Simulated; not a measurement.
# How long does CCSD(T) take for CH4ClFSeSi?

CH4ClFSeSi (SMILES C[Si](F)(Cl)[SeH]) has 9 atoms, and is taken here as neutral and with spin multiplicity 1. A run at the CCSD(T)/def2-TZVPP level (250 basis functions) finished in 7.1 min, on 4 threads of an Arm Neoverse N1. Every run below took under ten minutes.

Neighbour distances include: Si–Se 2.26 Å, Si–Cl 2.04 Å, Si–F 1.59 Å, Si–C 1.84 Å. Single points, run with an electronic-structure code. Hardware for each run: 4 threads of an Arm Neoverse N1.

| Method | Basis | Energy (hartree) | Correlation energy (hartree) | HOMO–LUMO gap (eV) | Dipole (D) | Wall time | Notes |
| --- | --- | --- | --- | --- | --- | --- | --- |
| LDA | def2-TZVPP (250 functions) | −3284.77809 | – | 5.27 | – | 2.5 s |  |
| BLYP-D4 | def2-TZVPP (250 functions) | −3291.87201 | – | 5.19 | – | 4.2 s |  |
| B97M-V | def2-TZVPP (250 functions) | −3291.19631 | – | 5.84 | – | 20 s |  |
| r²SCAN-D4 | def2-TZVPP (250 functions) | −3291.73235 | – | 5.88 | 2.29 | 11 s | also forces |
| CAM-B3LYP-D4 | def2-TZVPP (250 functions) | −3291.96563 | – | 9.66 | – | 8.5 s |  |
| HSE06-D4 | def2-TZVPP (250 functions) | −3291.14855 | – | 6.59 | – | 8.5 s |  |
| PBE0-D4 | def2-TZVPP (250 functions) | −3291.16670 | – | 7.36 | – | 7.5 s |  |
| B2PLYP | def2-TZVPP (250 functions) | −3291.14068 | – | – | – | 12 s | 21 frozen orbitals |
| MP2 | def2-QZVPP (463 functions) | −3289.62232 | −1.37494 | – | – | 46 s | 21 frozen orbitals |
| RPA@PBE | def2-TZVPP (250 functions) | −3289.69545 | −1.59192 | – | – | 10 s | 21 frozen orbitals |
| CCSD(T) | def2-TZVPP (250 functions) | −3289.25546 | −1.08404 | – | – | 7.1 min | 21 frozen orbitals |

On like hardware and at like settings, B2PLYP/def2-TZVPP took about 4.9 times as long as LDA/def2-TZVPP, RPA@PBE/def2-TZVPP about 4.1 times and CCSD(T)/def2-TZVPP about 170 times. No ratio to LDA/def2-TZVPP is drawn for r²SCAN-D4/def2-TZVPP or MP2/def2-QZVPP, since the runs differ in settings.

The CCSD(T)/def2-TZVPP run was launched with `dft run in.yaml --threads 4 --pin off --events-out ev --progress --plain --max-ram 10444MiB`.

Times are wall-clock times, each measured once on a host shared with other jobs, which makes it rough. The program was a development build of December 2026, and later builds may differ in speed. Unless noted, its times include a search for a lower state from other starts. Results belong to these settings; their convergence is not shown here.
